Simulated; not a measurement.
# The cost of calculations on Bi2O3

The system is a crystal of composition Bi2O3. A run at the HSE06 level (10 atoms, 4×4×4 k mesh) took 3.4 min, on 4 threads of an AMD EPYC 7B13 (Zen 3). Every run below took under five minutes.

Cell: 10 atoms, space group R3m, edges of 5.640 Å, angles of 88.8°, 17.92 Å³ per atom. Single points with forces, stress and bands on a path, computed with an electronic-structure code. Settings: a 4×4×4 k mesh; no spin polarisation. Each run used 4 threads of an AMD EPYC 7B13 (Zen 3).

| Method | Basis | Gap (eV) | Pressure (GPa) | Largest force (eV/Å) | Wall time | Notes |
| --- | --- | --- | --- | --- | --- | --- |
| PBE | PAW, 420 eV | 2.34 | 5.0 | 0.437 | 9.6 s |  |
| r²SCAN | PAW, 500 eV | 2.66 | 1.2 | 0.046 | 8.0 s | also fields on a grid |
| HSE06 | PAW, 420 eV | 3.28 | 0.2 | 0.475 | 3.4 min |  |
| PBE0 | PAW, 420 eV | 3.99 | 0.1 | 0.475 | 3.2 min | also fields on a grid |

No ratio to PBE is drawn for r²SCAN, HSE06 or PBE0, since the runs differ in settings. The gap is 0.94 eV wider with HSE06 than with PBE.

Starting cell: 10 atoms, space group R3m, edges of 5.680 Å, angles of 89.1°, 18.32 Å³ per atom. Relaxation of cell and atoms, computed with an electronic-structure code. Settings: plane waves to 500 eV with PAW; a 4×4×4 k mesh; no spin polarisation. r²SCAN+rVV10 took 59 s on 4 threads of an AMD EPYC 7B13 (Zen 3). Result: relaxed volume 17.92 Å³/atom, gap 2.62 eV.

The HSE06 run was launched with `dft run input.yaml --threads 4 --pin off --max-ram 6451MiB --backend cpu --events-out ev --progress --plain --runs-dir out`.

Times are wall-clock times, each measured once on a shared host, where other jobs can slow it. The program was a development build of December 2026, and later builds may differ in speed. Gaps are read on the k mesh, which can miss the band edges. The results hold for the settings shown, and need not be converged.
